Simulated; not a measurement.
Timings for MgNH2: PBE, CCSD(T) and more

MgNH2 has 4 atoms, and is taken here with a charge of +1 and with spin multiplicity 1. A run at the CCSD(T)/def2-QZVPP level (180 basis functions) needed 47 s, on 1 thread of an Arm Neoverse V1. Every run below took under five minutes.

Neighbour distances: Mg–N 1.87 Å, Mg–H 1.69 Å, N–H 1.01 Å. Single points, computed with an electronic-structure code. Settings: def2-QZVPP (180 functions). Each run used 1 thread of an Arm Neoverse V1.

Method   Energy (hartree)  Correlation energy (hartree)  Wall time  Notes
BLYP     −255.64532        –                             41 s       unrestricted
PBE      −255.45236        –                             37 s       unrestricted
B97M-V   −255.59442        –                             2.0 min    unrestricted
r²SCAN   −255.59205        –                             73 s       unrestricted
HF       −254.90836        –                             13 s       unrestricted
B3LYP    −255.66813        –                             48 s       unrestricted
PBE0     −255.46883        –                             49 s       unrestricted
ωB97M-V  −255.59568        –                             1.9 min    unrestricted
B2PLYP   −255.48643        –                             47 s       6 frozen orbitals; unrestricted
CCSD(T)  −255.07318        −0.24086                      47 s       6 frozen orbitals

No ratio to PBE is drawn for the higher levels, because of different settings or searches for a lower state. ⟨S²⟩ of the unrestricted determinant reaches 1.01, against 0.00 for a pure spin state.

The CCSD(T) run was launched with:
    dft run in.yaml --threads 1 --pin off --events-out ev --progress --plain --max-ram 2393MiB

Each time is the wall time of a single run on a shared host, where other jobs can slow it. The times of the program are those of a development build of December 2026. Unless noted, its times include a search for a lower state from other starts. Results belong to these settings; their convergence is not shown here.
